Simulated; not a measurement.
# What PBE and r²SCAN cost for RbOsO3

The system is a crystal of composition RbOsO3. A run at the r²SCAN level (5 atoms, 10×10×10 k mesh) took 78 s, on 1 thread of an Arm Neoverse V1. Every run below took under five minutes.

Cell: 5 atoms, space group Pm-3m, edges of 3.963 Å, angles of 90°, 12.45 Å³ per atom. Single points with forces, stress, bands on a path, DOS, Bader charges and populations, computed with an electronic-structure code. Settings: a 10×10×10 k mesh; no spin polarisation. Each run used 1 thread of an Arm Neoverse V1.

| Method | Basis | Gap (eV) | Pressure (GPa) | Wall time | Notes |
| --- | --- | --- | --- | --- | --- |
| PBE | PAW, 420 eV | none | 0.0 | 54 s | also fields on a grid |
| PBEsol | PAW, 420 eV | none | −7.4 | 55 s | also fields on a grid |
| r²SCAN | PAW, 500 eV | none | −5.0 | 78 s |  |

No ratio to PBE is drawn for r²SCAN, since the runs differ in settings.

The r²SCAN run was launched with `dft run input.yaml --threads 1 --pin off --max-ram 2560MiB --backend cpu --events-out ev --progress --plain --runs-dir out`.

Times are wall-clock times, each measured once on a shared host, where other jobs can slow it. The times of the program are those of a development build of December 2026. Results belong to these settings; their convergence is not shown here.
